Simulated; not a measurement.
Si3O6: results and run times by method

The system is a sheet of composition Si3O6. A run at the r²SCAN level (9 atoms, 6×6×1 k mesh) took 9.5 min, on 1 thread of an Arm Neoverse N1. Every run below took under ten minutes.

Cell: 9 atoms, edges of 4.674, 4.674 and 28.188 Å, angles of 90°, 90° and 120°. Single points with forces and stress, run with an electronic-structure code. Settings: no spin polarisation. Hardware for each run: 1 thread of an Arm Neoverse N1.

Method  Basis        k mesh  Gap (eV)  Largest force (eV/Å)  Wall time  Notes
PBE     PAW, 420 eV  3×3×1   6.63      0.002                 12 s
r²SCAN  PAW, 500 eV  6×6×1   7.53      0.584                 9.5 min    also bands on a path, DOS, Bader charges and populations

No cost ratio is given, since the runs differ in settings.

The r²SCAN run was launched with:
    dft run input.yaml --threads 1 --pin off --max-ram 2560MiB --backend cpu --events-out ev --progress --plain --runs-dir out

Each time is the wall time of a single run on a shared host, where other jobs can slow it. The times of the program are those of a development build of December 2026. Gaps are read on the k mesh, which can miss the band edges. The results hold for the settings shown, and need not be converged.
